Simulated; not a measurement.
# Timings for CH7AlS: r²SCAN and PBE0

CH7AlS (SMILES [CH3][AlH2-][SH2+]) has 10 atoms, and is taken here as neutral and with spin multiplicity 3, which need not be its ground state. A run at the PBE0/def2-TZVPD level (189 basis functions) finished in 26 s, on 2 threads of an Intel Xeon Platinum 8488C (Sapphire Rapids). Every run below took under a minute.

Neighbour distances include: Al–S 2.59 Å, Al–C 1.97 Å, S–H 1.35 Å, Al–H 1.60 Å. Single point, run with an electronic-structure code. Settings: def2-TZVPD (189 functions); unrestricted. PBE0 took 26 s on 2 threads of an Intel Xeon Platinum 8488C (Sapphire Rapids). Result: energy −682.43789 hartree.

Another geometry was used too. Neighbour distances include: Al–S 2.52 Å, Al–C 2.00 Å, S–H 1.33 Å, Al–H 1.56 Å. Single point, run with an electronic-structure code. Settings: def2-SVP (85 functions); unrestricted; no search from other starts. r²SCAN-D4 took 4.2 s on 2 threads of an Intel Xeon Platinum 8488C (Sapphire Rapids). Result: energy −682.38583 hartree.

The PBE0/def2-TZVPD run was launched with `dft run input.yaml --threads 2 --pin off --max-ram 4350MiB --events-out events.jsonl --progress --plain --runs-dir runs`.

Times are wall-clock times, each measured once on a host shared with other jobs, which makes it rough. The times of the program are those of a development build of December 2026. Unless noted, its times include a search for a lower state from other starts. The results hold for the settings shown, and need not be converged.
